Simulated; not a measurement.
# How long does CCSD(T) take for C2H6BLi?

C2H6BLi (SMILES [Li][BH]CC) has 10 atoms, and is taken here as neutral and with spin multiplicity 1. A run at the CCSD(T)/def2-TZVPP level (196 basis functions) finished in 58 s, on 2 threads of an Arm Neoverse V1. Every run below took under a minute.

Neighbour distances include: C–C 1.52 Å, B–C 1.57 Å, Li–B 2.21 Å, C–H 1.09 to 1.10 Å. Single points, run with an electronic-structure code. Settings: def2-TZVPP (196 functions). Each one ran with 2 threads of an Arm Neoverse V1.

| Method | Energy (hartree) | Correlation energy (hartree) | HOMO–LUMO gap (eV) | Wall time | Notes |
| --- | --- | --- | --- | --- | --- |
| PBE-D4 | −111.97841 | – | – | 2.6 s |  |
| r²SCAN-D4 | −112.08236 | – | – | 4.9 s |  |
| B3LYP-D4 | −112.19051 | – | – | 3.0 s |  |
| PBE0-D4 | −112.00587 | – | 3.50 | 2.9 s |  |
| ωB97M-V | −112.08538 | – | – | 10 s |  |
| CCSD(T) | −111.89493 | −0.56463 | – | 58 s | 3 frozen orbitals |

On like hardware and at like settings, r²SCAN-D4 took about 1.9 times as long as PBE-D4, ωB97M-V about 3.8 times and CCSD(T) about 22 times.

The CCSD(T) run was launched with `dft run in.yaml --threads 2 --pin off --events-out ev --progress --plain --max-ram 4352MiB`.

Each time is the wall time of a single run on a host shared with other jobs, which makes it rough. The times of the program are those of a development build of December 2026. Unless noted, its times include a search for a lower state from other starts. The results hold for the settings shown, and need not be converged.
